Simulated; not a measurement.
# What r²SCAN and CCSD(T) cost for SiN2H4Se

SiN2H4Se (SMILES NN[SiH]=[Se]) has 8 atoms, and is taken here as neutral and with spin multiplicity 1. A run at the CCSD(T)/def2-SVP level (98 basis functions) needed 13 s, on 2 threads of an Intel Xeon at 2.5 GHz (Skylake/Cascade Lake). Every run below took under a minute.

Neighbour distances include: Si–Se 2.11 Å, Si–N 1.72 Å, N–N 1.43 Å, Si–H 1.50 Å. Single points, computed with an electronic-structure code. Hardware for each run: 2 threads of an Intel Xeon at 2.5 GHz (Skylake/Cascade Lake).

| Method | Basis | Energy (hartree) | Correlation energy (hartree) | Wall time | Notes |
| --- | --- | --- | --- | --- | --- |
| MP2 | def2-TZVPP (208 functions) | −2800.87337 | −0.80360 | 11 s | 16 frozen orbitals |
| CCSD(T) | def2-SVP (98 functions) | −2800.24538 | −0.71215 | 13 s | 16 frozen orbitals |

No cost ratio is given, since the runs differ in settings.

Another geometry was used too. Neighbour distances include: Si–Se 2.10 Å, Si–N 1.70 Å, N–N 1.42 Å, Si–H 1.45 Å. Single point, computed with an electronic-structure code. Settings: def2-SVP (98 functions); no search from other starts. r²SCAN-D4 took 3.0 s on 2 threads of an Intel Xeon at 2.5 GHz (Skylake/Cascade Lake). Result: energy −2802.40499 hartree, HOMO–LUMO gap 3.69 eV.

The CCSD(T)/def2-SVP run was launched with `dft run input.yaml --threads 2 --pin off --max-ram 4350MiB --events-out events.jsonl --progress --plain --runs-dir runs`.

Times are wall-clock times, each measured once on a host shared with other jobs, which makes it rough. The program was a development build of December 2026, and later builds may differ in speed. Unless noted, its times include a search for a lower state from other starts. Results belong to these settings; their convergence is not shown here.
